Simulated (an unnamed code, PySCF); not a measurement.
# The cost of calculations on C3H6F4Si

C3H6F4Si (SMILES FC[SiH2]CC(F)(F)F) has 14 atoms, and is taken here as neutral and with spin multiplicity 1. A run at the CCSD(T)/def2-SVP level (146 basis functions) finished in 28 s in the unnamed code, on 2 threads of an Intel Xeon 6975P-C (Granite Rapids).

Neighbour distances include: Si–C 1.90 Å, C–F 1.35 to 1.40 Å, C–C 1.51 Å, Si–H 1.49 Å. Single points, computed with the unnamed code. Each one ran with 2 threads of an Intel Xeon 6975P-C (Granite Rapids).
- MP2 (def2-TZVPP, 343 functions; 12 frozen orbitals): 12 s; energy −805.64574 hartree, correlation energy −1.61388 hartree
- CCSD(T) (def2-SVP, 146 functions; 12 frozen orbitals): 28 s; energy −804.62157 hartree, correlation energy −1.32467 hartree

No cost ratio is given, since the runs differ in settings.

Another geometry was used too. Neighbour distances include: Si–C 1.91 to 1.92 Å, C–F 1.34 to 1.38 Å, C–C 1.50 Å, Si–H 1.46 Å. NMR calculation with field gradients, computed with PySCF 2.14.0 (with in-house routines). Settings: pcSseg-1 (173 functions); density fitting; PBE0. Result: mean C shielding 108.6 ppm, mean H shielding 27.95 ppm, HOMO–LUMO gap 9.43 eV.

Neighbour distances include: Si–C 1.91 to 1.92 Å, C–F 1.34 to 1.38 Å, C–C 1.50 Å, Si–H 1.46 Å. Single point, computed with the unnamed code. Settings: def2-SVP (146 functions); no search from other starts. r²SCAN-D4 took 2.4 s on 2 threads of an Intel Xeon 6975P-C (Granite Rapids). Result: energy −806.05124 hartree, HOMO–LUMO gap 7.85 eV.

The CCSD(T)/def2-SVP run was launched with `dft run input.yaml --threads 2 --pin off --max-ram 5220MiB --events-out events.jsonl --progress --plain --runs-dir runs`.

Times are wall-clock times, each measured once on a shared host, where other jobs can slow it. The unnamed code was a development build of December 2026, and later builds may differ in speed. Unless noted, its times include a search for a lower state from other starts. The results hold for the settings shown, and need not be converged.
